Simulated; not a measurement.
What HF and r²SCAN cost for C3H7BBrF

C3H7BBrF (SMILES CC(BF)CBr) has 13 atoms, and is taken here as neutral and with spin multiplicity 1. A run at the r²SCAN-D4/def2-SVP level (137 basis functions) needed 6.6 s, on 2 threads of an AMD EPYC (Zen 3). Every run below took under ten seconds.

Neighbour distances include: C–Br 1.95 Å, B–F 1.31 Å, C–C 1.52 to 1.54 Å, B–C 1.59 Å. Single points, run with an electronic-structure code. Each one ran with 2 threads of an AMD EPYC (Zen 3).

Method     Basis                     Energy (hartree)  Wall time  Notes
r²SCAN-D4  def2-SVP (137 functions)  −2816.79831       6.6 s      no search from other starts
HF         STO-3G (50 functions)     −2783.44247       1.3 s

No cost ratio is given, since the runs differ in settings.

The r²SCAN-D4/def2-SVP run was launched with:
    dft run input.yaml --threads 2 --pin off --max-ram 4350MiB --events-out events.jsonl --progress --plain --runs-dir runs

Times are wall-clock times, each measured once on a shared host, where other jobs can slow it. The times of the program are those of a development build of December 2026. Unless noted, its times include a search for a lower state from other starts. The results hold for the settings shown, and need not be converged.
